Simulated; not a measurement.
# The cost of calculations on TiAlH3O3I4

TiAlH3O3I4 has 12 atoms, and is taken here as neutral and with spin multiplicity 1. A run at the CCSD(T)/def2-TZVP level (364 basis functions) needed 84 s, on one NVIDIA H100 GPU and 5 threads of an AMD EPYC 7R13 (Zen 3).

Neighbour distances include: Ti–I 2.54 to 2.94 Å, Al–I 2.62 Å, Ti–Al 3.37 Å, Ti–O 1.96 Å. Single points, run with an electronic-structure code. Settings: core potential. Hardware for each run: one NVIDIA H100 GPU and 5 threads of an AMD EPYC 7R13 (Zen 3).

| Method | Basis | Energy (hartree) | Dipole (D) | Wall time | Notes |
| --- | --- | --- | --- | --- | --- |
| LDA | def2-TZVPP | −2504.47087 | 0.75 | 13 s | also forces |
| PBE-D4 | def2-TZVPP | −2510.17669 | 0.73 | 6.7 s | also forces |
| B97M-V | def2-TZVPP | −2510.38422 | 0.77 | 9.1 s | also forces |
| r²SCAN-D4 | def2-TZVPP | −2511.11259 | 0.76 | 10 s | also forces |
| B3LYP-D4 | def2-TZVPP | −2511.22830 | 0.78 | 8.8 s | also forces |
| PBE0-D4 | def2-TZVPP | −2510.29462 | 0.78 | 8.4 s | also forces |
| ωB97M-V | def2-TZVPP | −2510.56750 | 0.80 | 10 s | also forces |
| B2PLYP | def2-TZVPP | −2509.71407 | – | 13 s |  |
| MP2 | def2-TZVPP | −2507.11807 | – | 7.2 s |  |
| CCSD(T) | def2-TZVP (364 functions) | −2506.99835 | – | 84 s |  |

No ratio to PBE-D4/def2-TZVPP is drawn for the higher levels, because of different settings or a GPU on a shared host.

Times are wall-clock times, each measured once on a host shared with other jobs, which makes it rough. Other jobs may have used the GPU too. The program was a development build of December 2026, and later builds may differ in speed. Unless noted, its times include a search for a lower state from other starts. The results hold for the settings shown, and need not be converged.
